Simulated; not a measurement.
# C3H7LiSn: results and run times by method

C3H7LiSn has 12 atoms, and is taken here as neutral and with spin multiplicity 1. A run at the CCSD(T)/def2-SVP level (112 basis functions) needed 19 s, on 2 threads of an Arm Neoverse V1.

Neighbour distances include: Sn–C 2.31 Å, Li–Sn 2.57 Å, C–C 1.36 to 1.51 Å, Li–C 2.18 to 2.44 Å. Single points, computed with an electronic-structure code. Settings: core potential. Each run used 2 threads of an Arm Neoverse V1.
- PBE0 (def2-TZVPD, 247 functions; also forces): 11 s; energy −340.21923 hartree, HOMO–LUMO gap 5.04 eV, dipole 4.16 D
- MP2 (def2-TZVPP, 260 functions; 7 frozen orbitals): 8.4 s; energy −339.38812 hartree, correlation energy −0.88706 hartree
- CCSD(T) (def2-SVP, 112 functions; 7 frozen orbitals): 19 s; energy −338.97968 hartree, correlation energy −0.62106 hartree

No ratio to PBE0/def2-TZVPD is drawn for MP2/def2-TZVPP or CCSD(T)/def2-SVP, since the runs differ in settings.

The CCSD(T)/def2-SVP run was launched with `dft run input.yaml --threads 2 --pin off --max-ram 4350MiB --events-out events.jsonl --progress --plain --runs-dir runs`.

Each time is the wall time of a single run on a shared host, where other jobs can slow it. The program was a development build of December 2026, and later builds may differ in speed. Unless noted, its times include a search for a lower state from other starts. Results belong to these settings; their convergence is not shown here.
